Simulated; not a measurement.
# What HF and r²SCAN cost for Si2H2O2F

Si2H2O2F (SMILES O=[Si](F)O[SiH2+]) has 7 atoms, and is taken here with a charge of +1 and with spin multiplicity 1. A run at the r²SCAN-D4/def2-SVP level (88 basis functions) needed 4.8 s, on 1 thread of an Arm Neoverse N1. Every run below took under ten seconds.

Neighbour distances: Si–F 1.56 Å, Si–O 1.49 to 1.68 Å, Si–H 1.45 Å. Single points, run with an electronic-structure code. Hardware for each run: 1 thread of an Arm Neoverse N1.

| Method | Basis | Energy (hartree) | HOMO–LUMO gap (eV) | Wall time | Notes |
| --- | --- | --- | --- | --- | --- |
| r²SCAN-D4 | def2-SVP (88 functions) | −829.71866 | 2.43 | 4.8 s | no search from other starts |
| HF | STO-3G (35 functions) | −817.87140 | – | 0.40 s |  |

No cost ratio is given, since the runs differ in settings.

The r²SCAN-D4/def2-SVP run was launched with `dft run input.yaml --threads 1 --pin off --max-ram 2610MiB --events-out events.jsonl --progress --plain --runs-dir runs`.

Times are wall-clock times, each measured once on a host shared with other jobs, which makes it rough. The program was a development build of December 2026, and later builds may differ in speed. Unless noted, its times include a search for a lower state from other starts. The results hold for the settings shown, and need not be converged.
